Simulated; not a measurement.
# What LDA and CCSD(T) cost for C3H5ClOSi

C3H5ClOSi (SMILES C=C1[SiH2]C1(O)Cl) has 11 atoms, and is taken here as neutral and with spin multiplicity 1. A run at the CCSD(T)/def2-TZVPP level (278 basis functions) finished in 5.7 min, on 4 threads of an Arm Neoverse V1.

Neighbour distances include: C–Cl 1.81 Å, Si–C 1.83 to 1.89 Å, C–O 1.37 Å, C–C 1.32 to 1.50 Å. Single points, computed with an electronic-structure code. Each run used 4 threads of an Arm Neoverse V1.

| Method | Basis | Energy (hartree) | Correlation energy (hartree) | HOMO–LUMO gap (eV) | Dipole (D) | Wall time | Notes |
| --- | --- | --- | --- | --- | --- | --- | --- |
| LDA | def2-TZVPP (278 functions) | −937.99739 | – | 3.43 | – | 2.1 s |  |
| revPBE-D4 | def2-TZVPP (278 functions) | −942.08931 | – | 3.52 | – | 3.1 s |  |
| B97M-V | def2-TZVPP (278 functions) | −942.04334 | – | 4.03 | – | 14 s |  |
| r²SCAN-D4 | def2-TZVPP (278 functions) | −942.09502 | – | 3.89 | 1.85 | 8.0 s | also forces |
| HSE06-D4 | def2-TZVPP (278 functions) | −941.74463 | – | 4.90 | – | 5.5 s |  |
| PBE0-D4 | def2-TZVPP (278 functions) | −941.76929 | – | 5.68 | – | 6.0 s |  |
| r²SCAN0-D4 | def2-TZVPP (278 functions) | −942.06001 | – | 5.92 | – | 9.0 s |  |
| B2PLYP | def2-TZVPP (278 functions) | −941.84775 | – | – | – | 9.5 s | 14 frozen orbitals |
| MP2 | def2-QZVPP (518 functions) | −940.94433 | −1.10641 | – | – | 51 s | 14 frozen orbitals |
| RPA@PBE | def2-TZVPP (278 functions) | −941.40483 | −1.67081 | – | – | 8.5 s | 14 frozen orbitals |
| CCSD(T) | def2-TZVPP (278 functions) | −940.93063 | −1.12286 | – | – | 5.7 min | 14 frozen orbitals |

With matching settings and hardware, B2PLYP/def2-TZVPP took about 4.6 times as long as LDA/def2-TZVPP, RPA@PBE/def2-TZVPP about 4.1 times and CCSD(T)/def2-TZVPP about 160 times. No ratio to LDA/def2-TZVPP is drawn for r²SCAN-D4/def2-TZVPP or MP2/def2-QZVPP, since the runs differ in settings.

The CCSD(T)/def2-TZVPP run was launched with `dft run in.yaml --threads 4 --pin off --events-out ev --progress --plain --max-ram 10444MiB`.

Each time is the wall time of a single run on a host shared with other jobs, which makes it rough. The program was a development build of December 2026, and later builds may differ in speed. Unless noted, its times include a search for a lower state from other starts. The results hold for the settings shown, and need not be converged.
